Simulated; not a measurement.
The cost of calculations on CH3NaSi

CH3NaSi has 6 atoms, and is taken here as neutral and with spin multiplicity 1. A run at the r²SCAN-D4/def2-SVP level (62 basis functions) finished in 1.1 s, on 2 threads of an Arm Neoverse V2.

Neighbour distances include: Si–C 1.70 Å, Na–C 2.52 Å, Si–H 1.45 Å, Na–H 1.59 Å. Single points, computed with an electronic-structure code. Each one ran with 2 threads of an Arm Neoverse V2.

Method     Basis                    Energy (hartree)  Wall time  Notes
r²SCAN-D4  def2-SVP (62 functions)  −491.20794        1.1 s      no search from other starts
HF         STO-3G (26 functions)    −484.22981        0.08 s

No cost ratio is given, since the runs differ in settings.

The r²SCAN-D4/def2-SVP run was launched with:
    dft run input.yaml --threads 2 --pin off --max-ram 4350MiB --events-out events.jsonl --progress --plain --runs-dir runs

Each time is the wall time of a single run on a host shared with other jobs, which makes it rough. The times of the program are those of a development build of December 2026. Unless noted, its times include a search for a lower state from other starts. Results belong to these settings; their convergence is not shown here.
